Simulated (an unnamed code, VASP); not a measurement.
# How long does r²SCAN take for C18NH3?

The system is a slab of composition C18NH3. A relaxation of the atoms at the r²SCAN level (22 atoms, 2×2×1 k mesh) needed 10 min in the unnamed code, on 2 threads of an AMD EPYC 7B13 (Zen 3).

Starting cell: 22 atoms, edges of 7.398, 7.398 and 13.000 Å, angles of 90°, 90° and 120°. Relaxation of the atoms, run with the unnamed code. Settings: plane waves to 500 eV with PAW; a 2×2×1 k mesh; no spin polarisation. r²SCAN took 10 min on 2 threads of an AMD EPYC 7B13 (Zen 3). Result: gap 0.21 eV.

Another structure of this composition, at the start: 22 atoms, edges of 7.398, 7.398 and 12.000 Å, angles of 90°, 90° and 120°. Relaxation of the atoms, computed with VASP 6.6.1. Settings: plane waves to 520 eV with PAW (C, H, N); a 2×2×1 k mesh; no spin polarisation; PBE-D3(BJ). Result: gap 0.36 eV.

The r²SCAN run was launched with `dft run input.yaml --threads 2 --pin off --max-ram 5120MiB --backend cpu --events-out ev --progress --plain --runs-dir out`.

Times are wall-clock times, each measured once on a shared host, where other jobs can slow it. The times of the unnamed code are those of a development build of December 2026. Gaps lie between the cell's highest filled and lowest empty level on the k mesh. The results hold for the settings shown, and need not be converged.
